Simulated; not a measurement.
# The cost of calculations on Al16CN15H

The system is a supercell of composition Al16CN15H. A run at the HSE06 level (33 atoms, 1×1×1 shifted k mesh) needed 12 s, on 8 threads of an Intel Xeon Platinum 8259CL (Cascade Lake), building on an earlier run. Every run below took under a minute.

Cell: 33 atoms, edges of 6.260, 6.260 and 10.035 Å, angles of 90°, 90° and 120°, 10.32 Å³ per atom. Single points with forces, run with an electronic-structure code. Settings: a 1×1×1 shifted k mesh; no spin polarisation. Hardware for each run: 8 threads of an Intel Xeon Platinum 8259CL (Cascade Lake).
- PBE (plane waves to 550 eV with PAW (an earlier set)): 2.2 s; gap 5.18 eV, largest force 0.015 eV/Å
- r²SCAN (plane waves to 500 eV with PAW (an earlier set)): 3.3 s; gap 5.78 eV, largest force 0.334 eV/Å
- HSE06 (plane waves to 420 eV with PAW (an earlier set); started from an earlier run; also populations and analysis of states): 12 s; gap 6.46 eV, largest force 0.218 eV/Å

No ratio to PBE is drawn for r²SCAN or HSE06, since the runs differ in settings.

The HSE06 run was launched with `dft run input.yaml --threads 8 --pin off --max-ram 19783MiB --backend cpu --events-out ev --progress --plain --runs-dir out`.

Each time is the wall time of a single run on a host shared with other jobs, which makes it rough. The program was a development build of December 2026, and later builds may differ in speed. Gaps lie between the cell's highest filled and lowest empty level on the k mesh. The 1×1×1 mesh is coarse, and a denser one would cost more. The results hold for the settings shown, and need not be converged.
